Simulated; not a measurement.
# How long does CCSD(T) take for C2H9BrSi?

C2H9BrSi has 13 atoms, and is taken here as neutral and with spin multiplicity 1. A run at the CCSD(T)/def2-TZVPP level (278 basis functions) finished in 2.6 min, on 8 threads of an Arm Neoverse V2. Every run below took under five minutes.

Neighbour distances include: Si–Br 2.24 Å, Si–C 1.86 Å, Si–H 1.49 Å, C–H 1.09 Å. No bond of normal length joins C2H7BrSi and H2, which come within 2.89 Å. The geometry need not be a minimum. Single points, run with an electronic-structure code. Each run used 8 threads of an Arm Neoverse V2.

| Method | Basis | Energy (hartree) | Correlation energy (hartree) | HOMO–LUMO gap (eV) | Wall time | Notes |
| --- | --- | --- | --- | --- | --- | --- |
| BLYP-D4 | def2-TZVPP (278 functions) | −2945.34143 | – | – | 1.3 s |  |
| PBE-D4 | def2-TZVPP (278 functions) | −2944.70585 | – | – | 1.3 s |  |
| B97M-V | def2-TZVPP (278 functions) | −2944.83093 | – | – | 6.0 s |  |
| r²SCAN-D4 | def2-TZVPP (278 functions) | −2945.27183 | – | – | 2.5 s |  |
| HF | STO-3G (46 functions) | −2910.36311 | – | – | 0.10 s |  |
| B3LYP-D4 | def2-TZVPP (278 functions) | −2945.44100 | – | – | 1.8 s |  |
| PBE0-D4 | def2-TZVPP (278 functions) | −2944.84606 | – | 8.66 | 2.0 s |  |
| ωB97M-V | def2-TZVPP (278 functions) | −2945.13248 | – | – | 5.5 s |  |
| B2PLYP | def2-TZVPP (278 functions) | −2944.77452 | – | – | 3.5 s | 16 frozen orbitals |
| MP2 | def2-QZVPP (543 functions) | −2943.61976 | −1.14375 | – | 16 s | 16 frozen orbitals |
| RPA@PBE | def2-TZVPP (278 functions) | −2943.69729 | −1.33363 | – | 3.3 s | 16 frozen orbitals |
| CCSD(T) | def2-TZVPP (278 functions) | −2943.28673 | −0.87351 | – | 2.6 min | 16 frozen orbitals |

With matching settings and hardware, B2PLYP/def2-TZVPP took about 2.7 times as long as PBE-D4/def2-TZVPP, RPA@PBE/def2-TZVPP about 2.5 times and CCSD(T)/def2-TZVPP about 120 times. No ratio to PBE-D4/def2-TZVPP is drawn for MP2/def2-QZVPP, since the runs differ in settings.

The CCSD(T)/def2-TZVPP run was launched with `dft run in.yaml --threads 8 --pin off --events-out ev --progress --plain --max-ram 19148MiB`.

Each time is the wall time of a single run on a host shared with other jobs, which makes it rough. The times of the program are those of a development build of December 2026. Unless noted, its times include a search for a lower state from other starts. The results hold for the settings shown, and need not be converged.
